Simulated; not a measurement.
# AlSbPO: results and run times by method

AlSbPO (SMILES [Al][O][Sb]=[P]) has 4 atoms, and is taken here as neutral and with spin multiplicity 2. A run at the r²SCAN-D4/def2-SVP level (76 basis functions) needed 3.3 s, on 1 thread of an Intel Xeon 6975P-C (Granite Rapids). Every run below took under ten seconds.

Neighbour distances: Sb–P 2.31 Å, Sb–O 2.08 Å, Al–O 1.61 Å. Single points, computed with an electronic-structure code. Settings: unrestricted. Hardware for each run: 1 thread of an Intel Xeon 6975P-C (Granite Rapids).
- r²SCAN-D4 (def2-SVP, 76 functions; no search from other starts; core potential): 3.3 s; energy −899.02570 hartree
- HF (STO-3G, 50 functions): 5.4 s; energy −6901.11686 hartree

No cost ratio is given, since the runs differ in settings. ⟨S²⟩ of the unrestricted determinant reaches 1.58, against 0.75 for a pure spin state.

The r²SCAN-D4/def2-SVP run was launched with `dft run input.yaml --threads 1 --pin off --max-ram 2610MiB --events-out events.jsonl --progress --plain --runs-dir runs`.

Each time is the wall time of a single run on a host shared with other jobs, which makes it rough. The program was a development build of December 2026, and later builds may differ in speed. Unless noted, its times include a search for a lower state from other starts. The results hold for the settings shown, and need not be converged.
